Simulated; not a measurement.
# C3H4BNO at 3 levels of theory: results, times and hardware

C3H4BNO (SMILES BC1(C#N)CO1) has 10 atoms, and is taken here as neutral and with spin multiplicity 1. A run at the CCSD(T)/def2-SVP level (104 basis functions) took 8.1 s, on 2 threads of an Intel Xeon Platinum 8375C (Ice Lake).

Neighbour distances include: C–O 1.39 to 1.46 Å, C–N 1.17 Å, C–C 1.45 to 1.52 Å, B–C 1.55 Å. Single points, run with an electronic-structure code. Each run used 2 threads of an Intel Xeon Platinum 8375C (Ice Lake).
- MP2 (def2-TZVPP, 242 functions; 6 frozen orbitals): 5.4 s; energy −270.93470 hartree, correlation energy −0.99344 hartree
- CCSD(T) (def2-SVP, 104 functions; 6 frozen orbitals): 8.1 s; energy −270.50404 hartree, correlation energy −0.87725 hartree

No cost ratio is given, since the runs differ in settings.

Another geometry was used too. Neighbour distances include: C–O 1.37 to 1.43 Å, C–N 1.14 Å, C–C 1.44 to 1.50 Å, B–C 1.56 Å. Single point, run with an electronic-structure code. Settings: def2-SVP (104 functions); no search from other starts. r²SCAN-D4 took 1.3 s on 2 threads of an Intel Xeon Platinum 8375C (Ice Lake). Result: energy −271.08644 hartree, HOMO–LUMO gap 4.43 eV.

The CCSD(T)/def2-SVP run was launched with `dft run input.yaml --threads 2 --pin off --max-ram 5220MiB --events-out events.jsonl --progress --plain --runs-dir runs`.

Each time is the wall time of a single run on a host shared with other jobs, which makes it rough. The times of the program are those of a development build of December 2026. Unless noted, its times include a search for a lower state from other starts. Results belong to these settings; their convergence is not shown here.
